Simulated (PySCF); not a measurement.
# The cost of calculations on C5H7NO

C5H7NO (SMILES NCc1ccco1) has 14 atoms, and is taken here as neutral and with spin multiplicity 1. An NMR calculation at the PBE0/pcSseg-1 level (154 basis functions) finished in 24 s in PySCF, on 1 thread of an Arm Neoverse N1. Every run below took under a minute.

Neighbour distances include: C–O 1.34 to 1.35 Å, C–N 1.46 Å, C–C 1.36 to 1.50 Å, N–H 1.01 to 1.02 Å. NMR calculation, run with PySCF 2.14.0 (with in-house routines). Settings: pcSseg-1 (154 functions); density fitting. PBE0 took 24 s on 1 thread of an Arm Neoverse N1. Result: mean C shielding 69.6 ppm, mean H shielding 27.46 ppm, HOMO–LUMO gap 6.59 eV.

Another geometry was used too. Neighbour distances include: C–O 1.35 to 1.39 Å, C–N 1.51 Å, C–C 1.39 to 1.44 Å, N–H 1.01 Å. TDDFT calculation with polarisability, computed with PySCF 2.14.0 (with in-house routines). Settings: def2-SVPD (199 functions); density fitting. CAM-B3LYP (5 singlets and 2 triplets) took 55 s on 1 thread of an Arm Neoverse N1. Result: lowest singlet excitation 5.42 eV, HOMO–LUMO gap 8.20 eV.

Times are wall-clock times, each measured once on a host shared with other jobs, which makes it rough. The results hold for the settings shown, and need not be converged.
